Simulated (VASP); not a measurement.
# The cost of calculations on RbI

The system is RbI in a periodic box. A run at the HSE06-D3(BJ) level (2 atoms, 1×1×1 k mesh) took 7.8 min in VASP, with 1 MPI rank on an Intel Xeon Platinum 8259CL (Cascade Lake). Every run below took under ten minutes.

Cell: 2 atoms, edges of 9.000, 9.000 and 13.000 Å, angles of 90°. Single points with forces, computed with VASP 6.6.1. Settings: a 1×1×1 k mesh; no spin polarisation. Each one ran with 1 MPI rank on an Intel Xeon Platinum 8259CL (Cascade Lake).
- AM05 (plane waves to 400 eV with PAW (I, Rb_sv)): 2.2 min; gap 2.49 eV, largest force 0.044 eV/Å
- PBE (plane waves to 520 eV with PAW (I, Rb_sv); also stress and fields on a grid): 90 s; gap 2.38 eV, largest force 0.034 eV/Å
- HSE06-D3(BJ) (plane waves to 520 eV with PAW (I, Rb_sv); also stress): 7.8 min; gap 3.24 eV, largest force 0.015 eV/Å

No ratio to PBE is drawn for HSE06-D3(BJ), since the runs differ in settings. From PBE to HSE06-D3(BJ) the gap goes from 2.38 to 3.24 eV. The times of AM05 and HSE06-D3(BJ) include a first step with PBE, which took 67 s and 67 s.

Each step of the HSE06-D3(BJ) run was launched with `mpirun -np 1 vasp_gam > vasp.out`.

Times are wall-clock times, each measured once on a shared host, where other jobs can slow it. Gaps lie between the cell's highest filled and lowest empty level on the k mesh. The results hold for the settings shown, and need not be converged.
